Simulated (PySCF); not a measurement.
# C6H8O at 3 levels of theory: results, times and hardware

C6H8O (SMILES CC1C=CC(=O)C1) has 15 atoms, and is taken here as neutral and with spin multiplicity 1. An NMR calculation at the PBE0/pcSseg-1 level (159 basis functions) finished in 15 s in PySCF, on 1 thread of an Arm Neoverse V2. Every run below took under a minute.

Neighbour distances: C–O 1.21 Å, C–C 1.33 to 1.53 Å, C–H 1.08 to 1.10 Å. NMR calculations with field gradients, run with PySCF 2.14.0 (with in-house routines). Settings: density fitting. Hardware for each run: 1 thread of an Arm Neoverse V2.

| Method | Basis | Mean C shielding (ppm) | Mean H shielding (ppm) | HOMO–LUMO gap (eV) | Wall time | Notes |
| --- | --- | --- | --- | --- | --- | --- |
| CAM-B3LYP | def2-SVPD (207 functions) | 92.4 | 28.81 | 8.31 | 27 s |  |
| PBE0 | pcSseg-1 (159 functions) | 80.6 | 28.62 | 5.72 | 15 s |  |
| ωB97X-D | pcSseg-1 (159 functions) | 78.4 | 28.60 | 9.64 | 23 s | continuum solvent, dichloromethane |

No ratio to CAM-B3LYP/def2-SVPD is drawn for PBE0/pcSseg-1 or ωB97X-D/pcSseg-1, since the runs differ in settings.

Each time is the wall time of a single run on a host shared with other jobs, which makes it rough. The results hold for the settings shown, and need not be converged.
